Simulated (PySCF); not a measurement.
C4H8GeO2: results and run times by method

C4H8GeO2 (SMILES O=[C](O)[GeH]1[CH2]C[CH2]1) has 15 atoms, and is taken here as neutral and with spin multiplicity 1. An NMR calculation at the PBE0/pcSseg-1 level (183 basis functions) took 24 s in PySCF, on 1 thread of an Arm Neoverse V1. Every run below took under a minute.

Neighbour distances include: Ge–C 1.97 to 1.99 Å, C–O 1.20 to 1.34 Å, C–C 1.55 Å, Ge–H 1.54 Å. TDDFT calculation with polarisability, computed with PySCF 2.14.0 (with in-house routines). Settings: def2-SVPD (228 functions); density fitting; continuum solvent, cyclohexane. CAM-B3LYP (6 singlets) took 51 s on 1 thread of an Arm Neoverse V1. Result: lowest singlet excitation 5.10 eV, HOMO–LUMO gap 9.29 eV.

The geometry is the same as above. NMR calculation, run with PySCF 2.14.0 (with in-house routines). Settings: pcSseg-1 (183 functions); density fitting; continuum solvent, methanol. PBE0 took 24 s on 1 thread of an Arm Neoverse V1. Result: mean C shielding 120.0 ppm, mean H shielding 28.17 ppm, HOMO–LUMO gap 6.94 eV.

Times are wall-clock times, each measured once on a host shared with other jobs, which makes it rough. Results belong to these settings; their convergence is not shown here.
